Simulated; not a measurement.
# CH5FO3Si: results and run times by method

CH5FO3Si (SMILES O[Si](O)(O)CF) has 11 atoms, and is taken here as neutral and with spin multiplicity 1. A run at the CCSD(T)/def2-TZVPP level (267 basis functions) took 5.7 min, on 4 threads of an Arm Neoverse V1. Every run below took under ten minutes.

Neighbour distances include: Si–O 1.63 to 1.64 Å, Si–C 1.88 Å, C–F 1.40 Å, O–H 0.96 Å. Single points, run with an electronic-structure code. Hardware for each run: 4 threads of an Arm Neoverse V1.

| Method | Basis | Energy (hartree) | Correlation energy (hartree) | HOMO–LUMO gap (eV) | Dipole (D) | Wall time | Notes |
| --- | --- | --- | --- | --- | --- | --- | --- |
| PBE-D4 | def2-TZVPP (267 functions) | −655.92909 | – | 6.64 | 0.57 | 2.8 s | also forces |
| r²SCAN-D4 | def2-TZVPP (267 functions) | −656.26470 | – | 7.61 | 0.60 | 5.0 s | also forces |
| PBE0-D4 | def2-TZVPP (267 functions) | −655.96128 | – | 9.15 | – | 3.4 s |  |
| ωB97M-V | def2-TZVPP (267 functions) | −656.33719 | – | 12.95 | 0.60 | 13 s | also forces |
| ωB97X-V | def2-TZVPP (267 functions) | −656.29279 | – | 13.52 | – | 8.5 s |  |
| B2PLYP | def2-TZVPP (267 functions) | −656.11283 | – | – | – | 6.5 s | 10 frozen orbitals |
| MP2 | def2-QZVPP (505 functions) | −655.47061 | −1.35796 | – | – | 27 s | 10 frozen orbitals |
| CCSD(T) | def2-TZVPP (267 functions) | −655.40406 | −1.31827 | – | – | 5.7 min | 10 frozen orbitals |

On like hardware and at like settings, r²SCAN-D4/def2-TZVPP took about 1.8 times as long as PBE-D4/def2-TZVPP, and ωB97M-V/def2-TZVPP about 4.7 times. No ratio to PBE-D4/def2-TZVPP is drawn for the other higher levels, since the runs differ in settings.

The CCSD(T)/def2-TZVPP run was launched with `dft run in.yaml --threads 4 --pin off --events-out ev --progress --plain --max-ram 10444MiB`.

Times are wall-clock times, each measured once on a host shared with other jobs, which makes it rough. The times of the program are those of a development build of December 2026. Unless noted, its times include a search for a lower state from other starts. The results hold for the settings shown, and need not be converged.
